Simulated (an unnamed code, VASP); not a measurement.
# The cost of calculations on Al36CN35

The system is a supercell of composition Al36CN35. A run at the HSE06 level (72 atoms, 1×1×1 shifted k mesh) finished in 2.1 min in the unnamed code, on 8 threads of an Intel Xeon Platinum 8488C (Sapphire Rapids), building on an earlier run.

Cell: 72 atoms, edges of 9.389, 9.389 and 10.035 Å, angles of 90°, 90° and 120°, 10.64 Å³ per atom. Single points with forces, run with the unnamed code. Settings: spin-polarised; total moment held. Hardware for each run: 8 threads of an Intel Xeon Platinum 8488C (Sapphire Rapids).
- PBE (plane waves to 420 eV with PAW (an earlier set); 2×2×2 shifted mesh; started from an earlier run; also populations, field gradients and analysis of states): 38 s; gap 0.29 eV, largest force 0.073 eV/Å, net moment 1.00 μB
- r²SCAN (plane waves to 500 eV with PAW (an earlier set); 1×1×1 shifted mesh): 18 s; gap 0.96 eV, largest force 0.247 eV/Å, net moment 1.00 μB
- HSE06 (plane waves to 420 eV with PAW (an earlier set); 1×1×1 shifted mesh; started from an earlier run; also populations, field gradients and analysis of states): 2.1 min; gap 1.73 eV, largest force 0.432 eV/Å, net moment 1.00 μB

No ratio to PBE is drawn for r²SCAN or HSE06, since the runs differ in settings.

Another structure of this composition: 72 atoms, edges of 9.391, 9.391 and 10.036 Å, angles of 90°, 90° and 120°, 10.65 Å³ per atom. Single point with forces, stress, populations and field gradients, computed with VASP 6.6.1. Settings: plane waves to 520 eV with PAW (Al, C, N); a 1×1×1 k mesh; spin-polarised; total moment held; HSE06 (PRECFOCK = Fast) on one NVIDIA H100 GPU and 1 MPI rank on an AMD EPYC 7R13 (Zen 3). Result: pressure −4.4 GPa, largest force 0.448 eV/Å, net moment 1.00 μB.

The HSE06 (unnamed code) run was launched with `dft run input.yaml --threads 8 --pin off --max-ram 19783MiB --backend cpu --events-out ev --progress --plain --runs-dir out`.

Times are wall-clock times, each measured once on a host shared with other jobs, which makes it rough. The unnamed code was a development build of December 2026, and later builds may differ in speed. With spin, its times can include a search for a lower state. Gaps lie between the cell's highest filled and lowest empty level on the k mesh. The 1×1×1 mesh is coarse, and a denser one would cost more. Results belong to these settings; their convergence is not shown here.
